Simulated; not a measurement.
KGeNO: results and run times by method

KGeNO (SMILES [K][O][N+]#[Ge-]) has 4 atoms, and is taken here as neutral and with spin multiplicity 1. A run at the CCSD(T)/def2-TZVPP level (143 basis functions) needed 24 s, on 1 thread of an Arm Neoverse V1. Every run below took under a minute.

Neighbour distances: Ge–N 1.63 Å, K–O 2.14 Å, N–O 1.31 Å. Single points, computed with an electronic-structure code. Each run used 1 thread of an Arm Neoverse V1.

Method     Basis                    Energy (hartree)  Wall time  Notes
r²SCAN-D4  def2-SVP (84 functions)  −2806.32853       2.8 s      no search from other starts
HF         STO-3G (41 functions)    −2772.32542       0.34 s

No cost ratio is given, since the runs differ in settings.

Another geometry was used too. Neighbour distances: Ge–N 1.69 Å, K–O 2.29 Å, N–O 1.27 Å. Single point, run with an electronic-structure code. Settings: def2-TZVPP (143 functions). CCSD(T) (16 frozen orbitals) took 24 s on 1 thread of an Arm Neoverse V1. Result: energy −2804.71118 hartree, correlation energy −0.90214 hartree.

The CCSD(T)/def2-TZVPP run was launched with:
    dft run input.yaml --threads 1 --pin off --max-ram 2610MiB --events-out events.jsonl --progress --plain --runs-dir runs

Each time is the wall time of a single run on a shared host, where other jobs can slow it. The times of the program are those of a development build of December 2026. Unless noted, its times include a search for a lower state from other starts. Results belong to these settings; their convergence is not shown here.
